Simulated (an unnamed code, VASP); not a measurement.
Timings for ZrP: LDA and more

The system is a crystal of composition ZrP.

Cell: 2 atoms, space group Fm-3m, edges of 3.726 Å, angles of 60°, 18.30 Å³ per atom. Single points with forces, stress and bands on a path, computed with the unnamed code. Settings: a 12×12×12 k mesh; no spin polarisation. Each one ran with 1 thread of an Intel Xeon 6975P-C (Granite Rapids).

Method  Basis              Gap (eV)  Pressure (GPa)  Wall time  Notes
LDA     all-electron LAPW  none      −5.4            8.7 s
PBEsol  all-electron LAPW  none      −2.8            9.0 s
r²SCAN  PAW, 500 eV        none      1.8             5.3 s      also field gradients

No ratio to LDA is drawn for r²SCAN, since the runs differ in settings.

Another cell: 2 atoms, space group Fm-3m, edges of 3.811 Å, angles of 60°, 19.58 Å³ per atom. Single point, computed with VASP 6.6.1. Settings: plane waves to 400 eV with PAW (P, Zr_sv); a 4×4×4 k mesh; no spin polarisation. HSE06 result: no gap, pressure −8.6 GPa.

Starting cell: 2 atoms, space group Fm-3m, edges of 3.789 Å, angles of 60°, 19.24 Å³ per atom. Relaxation of cell and atoms, run with the unnamed code. Further output: fields on a grid. Settings: plane waves to 500 eV with PAW; a 14×14×14 k mesh; no spin polarisation. r²SCAN took 42 s on 1 thread of an Arm Neoverse V2. Result: relaxed volume 18.52 Å³/atom, no gap.

Each step of the HSE06 run was launched with:
    mpirun -np 1 vasp_std > vasp.out

Each time is the wall time of a single run on a shared host, where other jobs can slow it. The unnamed code was a development build of December 2026, and later builds may differ in speed. The 4×4×4 mesh is coarse, and a denser one would cost more. The results hold for the settings shown, and need not be converged.
